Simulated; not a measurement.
# The cost of calculations on C35H30N2

C35H30N2 (SMILES CN(C)c1ccc(C=Cc2ccc(C=Cc3ccc(C=Cc4ccc(C=CC#N)cc4)cc3)cc2)cc1) has 67 atoms, and is taken here as neutral and with spin multiplicity 1. A run at the PBE0-D4/def2-SVP level (668 basis functions) finished in 10 s, on one NVIDIA H100 GPU and 2 threads of an AMD EPYC 7R13 (Zen 3), building on an earlier run. Every run below took under a minute.

Neighbour distances: C–N 1.17 to 1.45 Å, C–C 1.36 to 1.45 Å, C–H 1.09 to 1.11 Å. Single points, run with an electronic-structure code. Settings: def2-SVP (668 functions); no search from other starts; density fitting; started from an earlier run. Each run used one NVIDIA H100 GPU and 2 threads of an AMD EPYC 7R13 (Zen 3).
- PBE-D4 (also forces): 9.0 s; energy −1458.42730 hartree, HOMO–LUMO gap 1.28 eV, dipole 14.22 D
- r²SCAN-D4 (also forces): 12 s; energy −1459.36452 hartree, HOMO–LUMO gap 1.40 eV, dipole 14.39 D
- PBE0-D4: 10 s; energy −1458.55106 hartree, HOMO–LUMO gap 2.55 eV

No ratio to PBE-D4 is drawn for r²SCAN-D4 or PBE0-D4, because of different settings or a start from an earlier run.

The PBE0-D4 run was launched with `dft run in.yaml --threads 2 --pin off --events-out ev --progress --plain --max-ram 32768MiB --backend cuda --devices 0, --max-vram 18GiB`.

Times are wall-clock times, each measured once on a shared host, where other jobs can slow it. Other jobs may have used the GPU too. The times of the program are those of a development build of December 2026. Results belong to these settings; their convergence is not shown here.
